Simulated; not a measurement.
# CH3ClS2W at 2 levels of theory: results, times and hardware

CH3ClS2W has 8 atoms, and is taken here with a charge of −1 and with spin multiplicity 2. A run at the B3LYP5/def2-TZVPD level (245 basis functions) finished in 50 s, on 4 threads of an Arm Neoverse V2. Every run below took under a minute.

Neighbour distances: W–Cl 2.25 Å, W–S 2.11 Å, W–C 2.09 Å, C–H 1.09 to 1.10 Å. Single points, run with an electronic-structure code. Settings: unrestricted; core potential. Each one ran with 4 threads of an Arm Neoverse V2.

| Method | Basis | Energy (hartree) | Wall time | Notes |
| --- | --- | --- | --- | --- |
| B3LYP5 | def2-TZVPD (245 functions) | −1366.88024 | 50 s | scalar-relativistic |
| r²SCAN0 | def2-mTZVPP (151 functions) | −1363.69139 | 15 s | also forces |

No cost ratio is given, since the runs differ in settings.

The B3LYP5/def2-TZVPD run was launched with `dft run in.yaml --threads 4 --pin off --events-out ev --progress --plain --max-ram 10444MiB`.

Each time is the wall time of a single run on a host shared with other jobs, which makes it rough. The program was a development build of December 2026, and later builds may differ in speed. Unless noted, its times include a search for a lower state from other starts. Results belong to these settings; their convergence is not shown here.
